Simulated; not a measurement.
# The cost of calculations on Al2GeH5F

Al2GeH5F has 9 atoms, and is taken here as neutral and with spin multiplicity 1. A run at the r²SCAN-D4/def2-SVP level (107 basis functions) needed 2.5 s, on 2 threads of an Arm Neoverse V1. Every run below took under ten seconds.

Neighbour distances: Al–Ge 2.55 to 2.65 Å, Al–Al 2.78 Å, Al–F 1.76 to 1.88 Å, Al–H 1.53 to 1.66 Å. Single points, computed with an electronic-structure code. Hardware for each run: 2 threads of an Arm Neoverse V1.

| Method | Basis | Energy (hartree) | Wall time | Notes |
| --- | --- | --- | --- | --- |
| r²SCAN-D4 | def2-SVP (107 functions) | −2664.16016 | 2.5 s | no search from other starts |
| HF | STO-3G (46 functions) | −2630.71275 | 0.28 s |  |

No cost ratio is given, since the runs differ in settings.

The r²SCAN-D4/def2-SVP run was launched with `dft run input.yaml --threads 2 --pin off --max-ram 4350MiB --events-out events.jsonl --progress --plain --runs-dir runs`.

Each time is the wall time of a single run on a host shared with other jobs, which makes it rough. The times of the program are those of a development build of December 2026. Unless noted, its times include a search for a lower state from other starts. Results belong to these settings; their convergence is not shown here.
